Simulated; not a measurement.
# Ca2Sn2N at 2 levels of theory: results, times and hardware

The system is a crystal of composition Ca2Sn2N. A run at the r²SCAN level (5 atoms, 10×6×6 k mesh) needed 24 s, on 1 thread of an AMD EPYC 9R45 (Zen 5). Every run below took under five minutes.

Cell: 5 atoms, space group Pmm2, edges of 3.387, 6.703 and 5.161 Å, angles of 90°, 23.44 Å³ per atom. Single points with forces and stress, computed with an electronic-structure code. Settings: a 10×6×6 k mesh; no spin polarisation. Hardware for each run: 1 thread of an AMD EPYC 9R45 (Zen 5).

| Method | Basis | Gap (eV) | Pressure (GPa) | Largest force (eV/Å) | Wall time | Notes |
| --- | --- | --- | --- | --- | --- | --- |
| PBE | PAW, 420 eV | none | 0.0 | 0.004 | 61 s | also bands on a path, DOS, Bader charges, populations and fields on a grid |
| r²SCAN | PAW, 500 eV | none | −1.3 | 0.287 | 24 s |  |

No ratio is drawn from the two times, since the runs differ in settings.

The r²SCAN run was launched with `dft run input.yaml --threads 1 --pin off --max-ram 2560MiB --backend cpu --events-out ev --progress --plain --runs-dir out`.

Each time is the wall time of a single run on a shared host, where other jobs can slow it. The times of the program are those of a development build of December 2026. Results belong to these settings; their convergence is not shown here.
